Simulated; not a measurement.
# How long does CCSD(T) take for C2H4ClN?

C2H4ClN (SMILES CN=CCl) has 8 atoms, and is taken here as neutral and with spin multiplicity 1. A run at the CCSD(T)/def2-TZVPP level (191 basis functions) needed 41 s, on 2 threads of an AMD EPYC 7B13 (Zen 3). Every run below took under a minute.

Neighbour distances: C–Cl 1.73 Å, C–N 1.24 to 1.44 Å, C–H 1.09 to 1.10 Å. Single points, run with an electronic-structure code. Each one ran with 2 threads of an AMD EPYC 7B13 (Zen 3).

| Method | Basis | Energy (hartree) | Correlation energy (hartree) | HOMO–LUMO gap (eV) | Dipole (D) | Wall time | Notes |
| --- | --- | --- | --- | --- | --- | --- | --- |
| LDA | def2-TZVPP (191 functions) | −590.94672 | – | 4.77 | – | 1.0 s |  |
| revPBE-D4 | def2-TZVPP (191 functions) | −593.51130 | – | 4.94 | – | 1.5 s |  |
| B97M-V | def2-TZVPP (191 functions) | −593.48483 | – | 5.72 | – | 5.5 s |  |
| r²SCAN-D4 | def2-TZVPP (191 functions) | −593.50396 | – | 5.42 | 2.38 | 3.3 s | also forces |
| HSE06-D4 | def2-TZVPP (191 functions) | −593.29042 | – | 6.70 | – | 2.3 s |  |
| PBE0-D4 | def2-TZVPP (191 functions) | −593.30577 | – | 7.49 | – | 2.0 s |  |
| r²SCAN0-D4 | def2-TZVPP (191 functions) | −593.48236 | – | 7.83 | – | 3.5 s |  |
| B2PLYP | def2-TZVPP (191 functions) | −593.36792 | – | – | – | 4.0 s | 8 frozen orbitals |
| MP2 | def2-QZVPP (361 functions) | −592.84815 | −0.77862 | – | – | 14 s | 8 frozen orbitals |
| RPA@PBE | def2-TZVPP (191 functions) | −593.18346 | −1.17758 | – | – | 3.6 s | 8 frozen orbitals |
| CCSD(T) | def2-TZVPP (191 functions) | −592.84412 | −0.79354 | – | – | 41 s | 8 frozen orbitals |

On like hardware and at like settings, B2PLYP/def2-TZVPP took about 4.0 times as long as LDA/def2-TZVPP, RPA@PBE/def2-TZVPP about 3.6 times and CCSD(T)/def2-TZVPP about 41 times. No ratio to LDA/def2-TZVPP is drawn for r²SCAN-D4/def2-TZVPP or MP2/def2-QZVPP, since the runs differ in settings.

The CCSD(T)/def2-TZVPP run was launched with `dft run in.yaml --threads 2 --pin off --events-out ev --progress --plain --max-ram 4352MiB`.

Each time is the wall time of a single run on a host shared with other jobs, which makes it rough. The program was a development build of December 2026, and later builds may differ in speed. Unless noted, its times include a search for a lower state from other starts. Results belong to these settings; their convergence is not shown here.
